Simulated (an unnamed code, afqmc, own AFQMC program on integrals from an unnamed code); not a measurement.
Timings for CHSi: PBE, CCSD(T) and more

CHSi has 3 atoms, and is taken here with a charge of +1 and with spin multiplicity 5, which need not be its ground state. A run at the CCSD(T)/def2-QZVPP level (157 basis functions) needed 6.5 s in the unnamed code, on one NVIDIA H100 GPU and 2 threads of an AMD EPYC 7R13 (Zen 3).

Neighbour distances: Si–C 1.84 Å, Si–H 1.53 Å. Single points, computed with the unnamed code.

Method    Basis                       Energy (hartree)  Correlation energy (hartree)  Wall time  Hardware                                            Notes
PBE       cc-pVDZ (37 functions)      −327.37916        –                             0.48 s     1 thread, AMD EPYC 7R13 (Zen 3)                     unrestricted
r²SCAN    cc-pVDZ (37 functions)      −327.53969        –                             1.0 s      1 thread, AMD EPYC 7R13 (Zen 3)                     unrestricted
HF        cc-pVDZ (37 functions)      −326.87727        –                             0.21 s     1 thread, AMD EPYC 7R13 (Zen 3)                     unrestricted
B3LYP     cc-pVDZ (37 functions)      −327.59696        –                             0.63 s     1 thread, AMD EPYC 7R13 (Zen 3)                     unrestricted
PBE0      cc-pVDZ (37 functions)      −327.41239        –                             0.60 s     1 thread, AMD EPYC 7R13 (Zen 3)                     unrestricted
ωB97M-V   cc-pVDZ (37 functions)      −327.54383        –                             2.1 s      1 thread, AMD EPYC 7R13 (Zen 3)                     unrestricted
B2PLYP    cc-pVDZ (37 functions)      −327.41601        –                             0.72 s     1 thread, AMD EPYC 7R13 (Zen 3)                     6 frozen orbitals; unrestricted
MP2       6-31G (24 functions)        −326.87591        −0.05945                      0.42 s     1 thread, Arm Neoverse V2                           6 frozen orbitals; unrestricted; also forces
RPA@PBE   cc-pVDZ (37 functions)      −327.11265        −0.25752                      1.0 s      1 thread, AMD EPYC 7R13 (Zen 3)                     6 frozen orbitals; unrestricted
CCSD(T)   cc-pVDZ (37 functions)      −327.02060        −0.14333                      1.3 s      1 thread, AMD EPYC 7R13 (Zen 3)                     6 frozen orbitals; unrestricted; also forces
CCSD(T)   def2-QZVPP (157 functions)  −327.08684        −0.18078                      6.5 s      1 × NVIDIA H100 + 2 threads, AMD EPYC 7R13 (Zen 3)  6 frozen orbitals; unrestricted
CCSDT(Q)  cc-pVDZ (37 functions)      −327.02225        −0.14497                      5.5 s      1 thread, AMD EPYC 7R13 (Zen 3)                     6 frozen orbitals; unrestricted
CCSDTQ    cc-pVDZ (37 functions)      −327.02227        −0.14500                      18 s       1 × NVIDIA H100 + 2 threads, AMD EPYC 7R13 (Zen 3)  6 frozen orbitals; unrestricted
full CI   6-31G (24 functions)        −326.90217        –                             12 s       1 thread, Arm Neoverse V2                           6 frozen orbitals; restricted open-shell

No ratio to PBE/cc-pVDZ is drawn for the higher levels, because of different hardware or settings or searches for a lower state. CCSDTQ/cc-pVDZ lies 1.67 millihartree below CCSD(T)/cc-pVDZ.

The geometry is the same as above. Single point, computed with afqmc (an in-house AFQMC program). Settings: cc-pVDZ (37 functions); unrestricted; 8 correlated electrons; integrals made beforehand; AFQMC/CISD (phaseless, with the CISD trial state; statistical error 0.08 millihartree) on one NVIDIA H100 GPU and 2 threads of an AMD EPYC 7R13 (Zen 3). Result: energy −327.02163 hartree.

The CCSD(T)/def2-QZVPP run was launched with:
    dft run in.yaml --threads 2 --pin off --events-out ev --progress --plain --max-ram 24576MiB --backend cuda --devices 0, --max-vram 18GiB

Times are wall-clock times, each measured once on a host shared with other jobs, which makes it rough. Other jobs may have used the GPU too. The unnamed code was a development build of December 2026, and later builds may differ in speed. Unless noted, its times include a search for a lower state from other starts. The results hold for the settings shown, and need not be converged.
